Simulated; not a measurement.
SnHSeF3: results and run times by method

SnHSeF3 (SMILES F[Se][SnH]([F])[F]) has 6 atoms, and is taken here as neutral and with spin multiplicity 1. A run at the CCSD(T)/def2-SVP level (105 basis functions) took 18 s, on 2 threads of an Arm Neoverse V1. Every run below took under a minute.

Neighbour distances: Sn–Se 2.53 Å, Sn–F 1.93 Å, Se–F 1.78 Å, Sn–H 1.70 Å. Single points, run with an electronic-structure code. Settings: core potential. Hardware for each run: 2 threads of an Arm Neoverse V1.

Method   Basis                       Energy (hartree)  Correlation energy (hartree)  Wall time  Notes
MP2      def2-TZVPP (205 functions)  −2913.61592       −1.33406                      6.3 s      16 frozen orbitals
CCSD(T)  def2-SVP (105 functions)    −2912.50610       −0.93066                      18 s       16 frozen orbitals

No ratio is drawn from the two times, since the runs differ in settings.

Another geometry was used too. Neighbour distances: Sn–Se 2.54 Å, Sn–F 1.98 Å, Se–F 1.82 Å, Sn–H 1.77 Å. Single point, run with an electronic-structure code. Settings: def2-SVP (105 functions); no search from other starts; core potential. r²SCAN-D4 took 1.9 s on 2 threads of an Arm Neoverse V1. Result: energy −2915.42740 hartree, HOMO–LUMO gap 2.80 eV.

The CCSD(T)/def2-SVP run was launched with:
    dft run input.yaml --threads 2 --pin off --max-ram 5220MiB --events-out events.jsonl --progress --plain --runs-dir runs

Times are wall-clock times, each measured once on a shared host, where other jobs can slow it. The times of the program are those of a development build of December 2026. Unless noted, its times include a search for a lower state from other starts. Results belong to these settings; their convergence is not shown here.
